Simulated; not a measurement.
What HF and r²SCAN cost for C6H3N3

C6H3N3 (SMILES C#Cc1nnc(C#C)[nH]1) has 12 atoms, and is taken here as neutral and with spin multiplicity 1. A run at the r²SCAN-D4/def2-SVP level (141 basis functions) finished in 2.1 s, on 4 threads of an Arm Neoverse V1.

Neighbour distances include: N–N 1.33 Å, C–N 1.31 to 1.37 Å, C–C 1.20 to 1.40 Å, N–H 1.01 Å. Single points, computed with an electronic-structure code. Each one ran with 4 threads of an Arm Neoverse V1.

Method     Basis                     Energy (hartree)  Wall time  Notes
r²SCAN-D4  def2-SVP (141 functions)  −394.01533        2.1 s      no search from other starts
HF         STO-3G (48 functions)     −387.17957        0.22 s

No cost ratio is given, since the runs differ in settings.

The r²SCAN-D4/def2-SVP run was launched with:
    dft run input.yaml --threads 4 --pin off --max-ram 7830MiB --events-out events.jsonl --progress --plain --runs-dir runs

Each time is the wall time of a single run on a shared host, where other jobs can slow it. The times of the program are those of a development build of December 2026. Unless noted, its times include a search for a lower state from other starts. Results belong to these settings; their convergence is not shown here.
